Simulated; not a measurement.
# Timings for Ge5Si3: PBEsol and HSE06

The system is a periodic cell of composition Ge5Si3. A run at the HSE06 level (16 atoms, 3×3×3 k mesh) needed 1.7 min, on 16 threads of an Intel Xeon at 2.7 GHz.

Cell: 16 atoms, space group P1, edges of 7.847, 7.850 and 6.482 Å, angles of 90°, 90° and 120°, 21.61 Å³ per atom. Single point with analysis of states, run with an electronic-structure code. Settings: plane waves to 420 eV with PAW; a 3×3×3 k mesh; no spin polarisation. HSE06 took 1.7 min on 16 threads of an Intel Xeon at 2.7 GHz. Result: gap 0.74 eV.

Starting cell: 16 atoms, space group P1, edges of 7.843, 7.844 and 6.480 Å, angles of 90°, 90° and 120°, 21.58 Å³ per atom. Relaxation of cell and atoms, run with an electronic-structure code. Settings: plane waves to 420 eV with PAW; a 5×5×6 k mesh; no spin polarisation. PBEsol took 96 s on 16 threads of an Intel Xeon at 2.7 GHz. Result: relaxed volume 21.61 Å³/atom, gap 0.11 eV.

The HSE06 run was launched with `dft run input.yaml --threads 16 --pin off --max-ram 40960MiB --backend cpu --events-out ev --progress --plain --runs-dir out`.

Each time is the wall time of a single run on a shared host, where other jobs can slow it. The program was a development build of December 2026, and later builds may differ in speed. Gaps are read on the k mesh, which can miss the band edges. Results belong to these settings; their convergence is not shown here.
